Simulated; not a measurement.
# Timings for C2H2Be2O: r²SCAN, CCSD(T) and more

C2H2Be2O (SMILES [BeH][C]#[C][Be][OH]) has 7 atoms, and is taken here as neutral and with spin multiplicity 1. A run at the CCSD(T)/def2-TZVPP level (159 basis functions) finished in 24 s, on 1 thread of an Arm Neoverse N1. Every run below took under a minute.

Neighbour distances include: C–C 1.24 Å, Be–O 1.38 Å, Be–C 1.64 Å, O–H 0.95 Å. Single points, run with an electronic-structure code. Hardware for each run: 1 thread of an Arm Neoverse N1.
- PBE0 (def2-TZVPD, 176 functions; also forces): 10 s; energy −181.97833 hartree, HOMO–LUMO gap 6.62 eV, dipole 2.13 D
- CCSD(T) (def2-TZVPP, 159 functions; 3 frozen orbitals): 24 s; energy −181.86014 hartree, correlation energy −0.72162 hartree

No ratio is drawn from the two times, since the runs differ in settings.

Another geometry was used too. Neighbour distances include: C–C 1.22 Å, Be–O 1.38 Å, Be–C 1.66 to 1.67 Å, O–H 0.94 Å. Single point, computed with an electronic-structure code. Settings: def2-SVP (70 functions); no search from other starts. r²SCAN-D4 took 2.8 s on 1 thread of an Arm Neoverse N1. Result: energy −181.89287 hartree.

The CCSD(T)/def2-TZVPP run was launched with `dft run input.yaml --threads 1 --pin off --max-ram 2610MiB --events-out events.jsonl --progress --plain --runs-dir runs`.

Times are wall-clock times, each measured once on a shared host, where other jobs can slow it. The program was a development build of December 2026, and later builds may differ in speed. Unless noted, its times include a search for a lower state from other starts. The results hold for the settings shown, and need not be converged.
